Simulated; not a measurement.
# C4H4BrClO at 2 levels of theory: results, times and hardware

C4H4BrClO (SMILES C=C(Cl)OC(=C)Br) has 11 atoms, and is taken here as neutral and with spin multiplicity 1. A run at the r²SCAN-D4/def2-SVP level (140 basis functions) took 2.0 s, on 4 threads of an Arm Neoverse V1. Every run below took under ten seconds.

Neighbour distances include: C–Br 1.92 Å, C–Cl 1.74 Å, C–O 1.35 to 1.36 Å, C–C 1.32 Å. Single points, run with an electronic-structure code. Each one ran with 4 threads of an Arm Neoverse V1.
- r²SCAN-D4 (def2-SVP, 140 functions; no search from other starts): 2.0 s; energy −3263.55620 hartree
- HF (STO-3G, 56 functions): 0.28 s; energy −3224.94865 hartree

No ratio is drawn from the two times, since the runs differ in settings.

The r²SCAN-D4/def2-SVP run was launched with `dft run input.yaml --threads 4 --pin off --max-ram 7830MiB --events-out events.jsonl --progress --plain --runs-dir runs`.

Times are wall-clock times, each measured once on a shared host, where other jobs can slow it. The program was a development build of December 2026, and later builds may differ in speed. Unless noted, its times include a search for a lower state from other starts. The results hold for the settings shown, and need not be converged.
